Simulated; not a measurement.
# What PBE and CCSD(T) cost for C4H6BF

C4H6BF (SMILES C=C=C(F)BC) has 12 atoms, and is taken here as neutral and with spin multiplicity 1. A run at the CCSD(T)/def2-TZVPP level (270 basis functions) needed 69 s, on 4 threads of an AMD EPYC 9R45 (Zen 5). Every run below took under five minutes.

Neighbour distances include: C–F 1.36 Å, C–C 1.29 to 1.32 Å, B–C 1.54 to 1.55 Å, C–H 1.09 to 1.10 Å. Single points, computed with an electronic-structure code. Each one ran with 4 threads of an AMD EPYC 9R45 (Zen 5).

| Method | Basis | Energy (hartree) | Correlation energy (hartree) | HOMO–LUMO gap (eV) | Dipole (D) | Wall time | Notes |
| --- | --- | --- | --- | --- | --- | --- | --- |
| PBE-D4 | def2-TZVPP (270 functions) | −280.42998 | – | 3.90 | 1.44 | 1.2 s | also forces |
| r²SCAN-D4 | def2-TZVPP (270 functions) | −280.61676 | – | 4.35 | 1.52 | 1.9 s | also forces |
| PBE0-D4 | def2-TZVPP (270 functions) | −280.44930 | – | 6.01 | – | 1.2 s |  |
| ωB97M-V | def2-TZVPP (270 functions) | −280.65686 | – | 10.21 | 1.60 | 3.7 s | also forces |
| ωB97X-V | def2-TZVPP (270 functions) | −280.68077 | – | 10.45 | – | 2.6 s |  |
| B2PLYP | def2-TZVPP (270 functions) | −280.54592 | – | – | – | 2.3 s | 6 frozen orbitals |
| MP2 | def2-QZVPP (522 functions) | −280.19466 | −1.05272 | – | – | 12 s | 6 frozen orbitals |
| CCSD(T) | def2-TZVPP (270 functions) | −280.19774 | −1.06795 | – | – | 69 s | 6 frozen orbitals |

With matching settings and hardware, r²SCAN-D4/def2-TZVPP took about 1.5 times as long as PBE-D4/def2-TZVPP, and ωB97M-V/def2-TZVPP about 2.9 times. No ratio to PBE-D4/def2-TZVPP is drawn for the other higher levels, since the runs differ in settings.

The CCSD(T)/def2-TZVPP run was launched with `dft run in.yaml --threads 4 --pin off --events-out ev --progress --plain --max-ram 10444MiB`.

Times are wall-clock times, each measured once on a shared host, where other jobs can slow it. The times of the program are those of a development build of December 2026. Unless noted, its times include a search for a lower state from other starts. Results belong to these settings; their convergence is not shown here.
